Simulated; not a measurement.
# Timings for C6H10: PBE, CCSD(T) and more

C6H10 has 16 atoms, and is taken here with a charge of +1 and with spin multiplicity 2. A run at the CCSD(T)/def2-TZVPP level (326 basis functions) finished in 45 s, on one NVIDIA H100 GPU and 2 threads of an AMD EPYC 7R13 (Zen 3). Every run below took under five minutes.

Neighbour distances: C–C 1.20 to 1.53 Å, C–H 1.06 to 1.09 Å. Single points, computed with an electronic-structure code. Settings: unrestricted. Each one ran with one NVIDIA H100 GPU and 2 threads of an AMD EPYC 7R13 (Zen 3).

| Method | Basis | Energy (hartree) | Correlation energy (hartree) | Wall time | Notes |
| --- | --- | --- | --- | --- | --- |
| PBE-D4 | def2-TZVPP (326 functions) | −234.00417 | – | 33 s |  |
| r²SCAN-D4 | def2-TZVPP (326 functions) | −234.17897 | – | 43 s |  |
| B3LYP-D4 | def2-TZVPP (326 functions) | −234.34951 | – | 15 s |  |
| PBE0-D4 | def2-TZVPP (326 functions) | −234.03456 | – | 14 s |  |
| ωB97M-V | def2-TZVPP (326 functions) | −234.19321 | – | 41 s |  |
| B2PLYP | def2-TZVPP (326 functions) | −234.09401 | – | 19 s | 6 frozen orbitals |
| MP2 | def2-QZVPP (642 functions) | −233.75412 | −1.00496 | 73 s | 6 frozen orbitals |
| CCSD(T) | def2-TZVPP (326 functions) | −233.78980 | −1.05140 | 45 s | 6 frozen orbitals |

No ratio to PBE-D4/def2-TZVPP is drawn for the higher levels, because of different settings or searches for a lower state.

The CCSD(T)/def2-TZVPP run was launched with `dft run in.yaml --threads 2 --pin off --events-out ev --progress --plain --max-ram 22528MiB --backend cuda --devices 0, --max-vram 18GiB`.

Times are wall-clock times, each measured once on a host shared with other jobs, which makes it rough. Other jobs may have used the GPU too. The times of the program are those of a development build of December 2026. Unless noted, its times include a search for a lower state from other starts. The results hold for the settings shown, and need not be converged.
